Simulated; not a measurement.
# The cost of calculations on Ge2SiH8O

Ge2SiH8O (SMILES [OH][GeH]([SiH3])[GeH3]) has 12 atoms, and is taken here as neutral and with spin multiplicity 1. A run at the CCSD(T)/def2-SVP level (136 basis functions) finished in 49 s, on 2 threads of an Intel Xeon at 2.5 GHz (Skylake/Cascade Lake).

Neighbour distances include: Ge–Ge 2.43 Å, Ge–Si 2.39 Å, Ge–O 1.80 Å, Ge–H 1.54 Å. Single points, computed with an electronic-structure code. Each one ran with 2 threads of an Intel Xeon at 2.5 GHz (Skylake/Cascade Lake).

| Method | Basis | Energy (hartree) | Correlation energy (hartree) | Wall time | Notes |
| --- | --- | --- | --- | --- | --- |
| MP2 | def2-TZVPP (281 functions) | −4520.15158 | −0.89677 | 23 s | 24 frozen orbitals |
| CCSD(T) | def2-SVP (136 functions) | −4519.34531 | −0.82388 | 49 s | 24 frozen orbitals |

No ratio is drawn from the two times, since the runs differ in settings.

Another geometry was used too. Neighbour distances include: Ge–Ge 2.43 Å, Ge–Si 2.37 Å, Ge–O 1.77 Å, Ge–H 1.50 to 1.53 Å. Single point, run with an electronic-structure code. Settings: def2-SVP (136 functions); no search from other starts. r²SCAN-D4 took 4.5 s on 2 threads of an Intel Xeon at 2.5 GHz (Skylake/Cascade Lake). Result: energy −4522.79328 hartree, HOMO–LUMO gap 5.37 eV.

The CCSD(T)/def2-SVP run was launched with `dft run input.yaml --threads 2 --pin off --max-ram 5220MiB --events-out events.jsonl --progress --plain --runs-dir runs`.

Times are wall-clock times, each measured once on a shared host, where other jobs can slow it. The times of the program are those of a development build of December 2026. Unless noted, its times include a search for a lower state from other starts. The results hold for the settings shown, and need not be converged.
